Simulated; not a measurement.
# The cost of calculations on VTeSe4

The system is a crystal of composition VTeSe4. A run at the r²SCAN level (6 atoms, 6×8×6 k mesh) took 3.7 min, on 1 thread of an Intel Xeon Gold 6455B (Sapphire Rapids). Every run below took under five minutes.

Cell: 6 atoms, space group P2/m, edges of 6.587, 3.677 and 6.758 Å, angles of 90°, 91.5° and 90°, 27.27 Å³ per atom. Single points with forces, stress and populations, run with an electronic-structure code. Settings: a 6×8×6 k mesh; spin-polarised. Each run used 1 thread of an Intel Xeon Gold 6455B (Sapphire Rapids).

| Method | Basis | Gap (eV) | Pressure (GPa) | Largest force (eV/Å) | Net moment (μB) | Wall time | Notes |
| --- | --- | --- | --- | --- | --- | --- | --- |
| PBE | PAW, 420 eV | none | 0.0 | 0.002 | 1.04 | 3.3 min | started from an earlier run; also bands on a path, DOS and Bader charges |
| r²SCAN | PAW, 500 eV | none | −0.9 | 0.266 | 1.09 | 3.7 min |  |

No ratio is drawn from the two times, since the runs differ in settings.

The r²SCAN run was launched with `dft run input.yaml --threads 1 --pin off --max-ram 2560MiB --backend cpu --events-out ev --progress --plain --runs-dir out`.

Times are wall-clock times, each measured once on a host shared with other jobs, which makes it rough. The program was a development build of December 2026, and later builds may differ in speed. With spin, its times can include a search for a lower state. Some runs may not have reached the lowest state. The results hold for the settings shown, and need not be converged.
